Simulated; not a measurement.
# The cost of calculations on CH6O4Ti

CH6O4Ti has 12 atoms, and is taken here as neutral and with spin multiplicity 3, which need not be its ground state. A run at the r²SCAN-D4/def2-SVP level (131 basis functions) took 9.3 s, on 2 threads of an Arm Neoverse V2.

Neighbour distances include: Ti–O 1.74 to 1.91 Å, Ti–C 2.79 Å, C–O 1.38 Å, Ti–H 2.36 to 2.38 Å. Single points, run with an electronic-structure code. Settings: unrestricted. Hardware for each run: 2 threads of an Arm Neoverse V2.

| Method | Basis | Energy (hartree) | Wall time | Notes |
| --- | --- | --- | --- | --- |
| r²SCAN-D4 | def2-SVP (131 functions) | −1191.56937 | 9.3 s | no search from other starts |
| HF | STO-3G (49 functions) | −1176.18473 | 1.1 s |  |

No cost ratio is given, since the runs differ in settings.

The r²SCAN-D4/def2-SVP run was launched with `dft run input.yaml --threads 2 --pin off --max-ram 6090MiB --events-out events.jsonl --progress --plain --runs-dir runs`.

Times are wall-clock times, each measured once on a shared host, where other jobs can slow it. The times of the program are those of a development build of December 2026. Unless noted, its times include a search for a lower state from other starts. The results hold for the settings shown, and need not be converged.
